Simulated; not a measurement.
# How long does HSE06 take for Hf3SiO8?

The system is a crystal of composition Hf3SiO8. A run at the HSE06 level (12 atoms, 4×2×4 k mesh) finished in 47 s, on one NVIDIA H100 GPU and 2 threads of an AMD EPYC 7R13 (Zen 3). Every run below took under five minutes.

Cell: 12 atoms, space group Pmm2, edges of 3.392, 7.130 and 5.384 Å, angles of 90°, 10.85 Å³ per atom. Single points with forces, stress, bands on a path and fields on a grid, run with an electronic-structure code. Settings: no spin polarisation. Each one ran with one NVIDIA H100 GPU and 2 threads of an AMD EPYC 7R13 (Zen 3).
- PBE (plane waves to 420 eV with PAW; 8×4×6 mesh): 7.9 s; gap 2.97 eV, pressure 6.2 GPa, largest force 0.254 eV/Å
- r²SCAN (plane waves to 500 eV with PAW; 8×4×6 mesh): 7.2 s; gap 3.61 eV, pressure 0.0 GPa, largest force 0.003 eV/Å
- HSE06 (plane waves to 420 eV with PAW; 4×2×4 mesh): 47 s; gap 4.59 eV, pressure −0.2 GPa, largest force 0.106 eV/Å
- PBE0 (plane waves to 420 eV with PAW; 4×2×4 mesh): 99 s; gap 5.34 eV, pressure −0.2 GPa, largest force 0.104 eV/Å

No ratio to PBE is drawn for r²SCAN, HSE06 or PBE0, since the runs differ in settings.

Starting cell: 12 atoms, space group Pmm2, edges of 3.431, 7.164 and 5.447 Å, angles of 90°, 11.16 Å³ per atom. Relaxations of cell and atoms, run with an electronic-structure code. Settings: a 6×4×4 k mesh; no spin polarisation. Hardware for each run: one NVIDIA H100 GPU and 2 threads of an AMD EPYC 7R13 (Zen 3).
- PBEsol (plane waves to 420 eV with PAW): 33 s; relaxed volume 10.70 Å³/atom, gap 2.75 eV
- r²SCAN (plane waves to 500 eV with PAW): 85 s; relaxed volume 10.85 Å³/atom, gap 3.61 eV

No ratio is drawn from the two times, since the runs differ in settings.

Times are wall-clock times, each measured once on a host shared with other jobs, which makes it rough. Other jobs may have used the GPU too. The program was a development build of December 2026, and later builds may differ in speed. Gaps are read on the k mesh, which can miss the band edges. Results belong to these settings; their convergence is not shown here.
